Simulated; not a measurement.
C7H7FS: results and run times by method

C7H7FS (SMILES FCc1cccc(S)c1) has 16 atoms, and is taken here as neutral and with spin multiplicity 1. A run at the CCSD(T)/def2-SVP level (165 basis functions) needed 62 s, on 4 threads of an Arm Neoverse V2.

Neighbour distances include: C–S 1.78 Å, C–F 1.38 Å, C–C 1.40 to 1.51 Å, S–H 1.36 Å. Single points, computed with an electronic-structure code. Each run used 4 threads of an Arm Neoverse V2.

Method   Basis                       Energy (hartree)  Correlation energy (hartree)  Wall time  Notes
MP2      def2-TZVPP (388 functions)  −767.79910        −1.53795                      14 s       13 frozen orbitals
CCSD(T)  def2-SVP (165 functions)    −767.04940        −1.34228                      62 s       13 frozen orbitals

No cost ratio is given, since the runs differ in settings.

Another geometry was used too. Neighbour distances include: C–S 1.77 Å, C–F 1.37 Å, C–C 1.38 to 1.50 Å, S–H 1.33 Å. Single point, run with an electronic-structure code. Settings: def2-SVP (165 functions); no search from other starts. r²SCAN-D4 took 2.4 s on 4 threads of an Arm Neoverse V2. Result: energy −768.36083 hartree.

The CCSD(T)/def2-SVP run was launched with:
    dft run input.yaml --threads 4 --pin off --max-ram 7830MiB --events-out events.jsonl --progress --plain --runs-dir runs

Each time is the wall time of a single run on a host shared with other jobs, which makes it rough. The program was a development build of December 2026, and later builds may differ in speed. Unless noted, its times include a search for a lower state from other starts. The results hold for the settings shown, and need not be converged.
